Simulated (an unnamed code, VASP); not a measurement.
# Timings for Sr9Ti7O24: PBEsol and HSE06

The system is a supercell of composition Sr9Ti7O24 with a charge of −2 per cell. A run at the HSE06 level (40 atoms, 1×1×1 shifted k mesh) took 18 min in VASP, with 1 MPI rank on an Intel Xeon 6975P-C (Granite Rapids).

Cell: 40 atoms, edges of 7.783 Å, angles of 90°, 11.79 Å³ per atom. Single points with forces and stress, run with VASP 6.6.1. Settings: plane waves to 520 eV with PAW (O, Sr_sv, Ti_sv); a 1×1×1 shifted k mesh; no spin polarisation; symmetry off. Hardware for each run: 1 MPI rank on an Intel Xeon 6975P-C (Granite Rapids).
- PBEsol: 2.9 min; largest force 0.068 eV/Å
- HSE06 (PRECFOCK = Fast): 18 min; largest force 0.433 eV/Å

No ratio is drawn from the two times, because of possibly different loads on the hosts. The time of HSE06 includes a first step with PBE, which took 2.5 min.

The starting cell is the same as above. Relaxation of the atoms, computed with the unnamed code. Further output: populations and analysis of states. Settings: plane waves to 420 eV with PAW; a 1×1×1 shifted k mesh; no spin polarisation; symmetry off. HSE06 result: gap 4.32 eV.

Each step of the HSE06 (VASP) run was launched with `mpirun -np 1 vasp_std > vasp.out`.

Each time is the wall time of a single run on a host shared with other jobs, which makes it rough. Gaps lie between the cell's highest filled and lowest empty level on the k mesh. The 1×1×1 mesh is coarse, and a denser one would cost more. Results belong to these settings; their convergence is not shown here.
